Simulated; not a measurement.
# Timings for InSb2As3: PBE and r²SCAN

The system is a crystal of composition InSb2As3. A run at the r²SCAN level (6 atoms, 10×10×10 k mesh) took 63 s, on 1 thread of an Intel Xeon Platinum 8488C (Sapphire Rapids). Every run below took under five minutes.

Starting cell: 6 atoms, space group I4/mmm, edges of 9.161 Å, angles of 154°, 154° and 37.1°, 24.55 Å³ per atom. Relaxation of cell and atoms, run with an electronic-structure code. Settings: plane waves to 420 eV with PAW; a 10×10×10 k mesh; no spin polarisation. PBE took 1.9 min on 1 thread of an Intel Xeon Platinum 8488C (Sapphire Rapids). Result: relaxed volume 24.58 Å³/atom, no gap.

Another cell: 6 atoms, space group I4/mmm, edges of 9.208 Å, angles of 154.2°, 154.2° and 36.8°, 24.58 Å³ per atom. Single point with forces and stress, run with an electronic-structure code. Settings: plane waves to 500 eV with PAW; a 10×10×10 k mesh; no spin polarisation. r²SCAN took 63 s on 1 thread of an Intel Xeon Platinum 8488C (Sapphire Rapids). Result: no gap, pressure −1.8 GPa, largest force 0.028 eV/Å.

The r²SCAN run was launched with `dft run input.yaml --threads 1 --pin off --max-ram 2560MiB --backend cpu --events-out ev --progress --plain --runs-dir out`.

Times are wall-clock times, each measured once on a host shared with other jobs, which makes it rough. The times of the program are those of a development build of December 2026. Results belong to these settings; their convergence is not shown here.
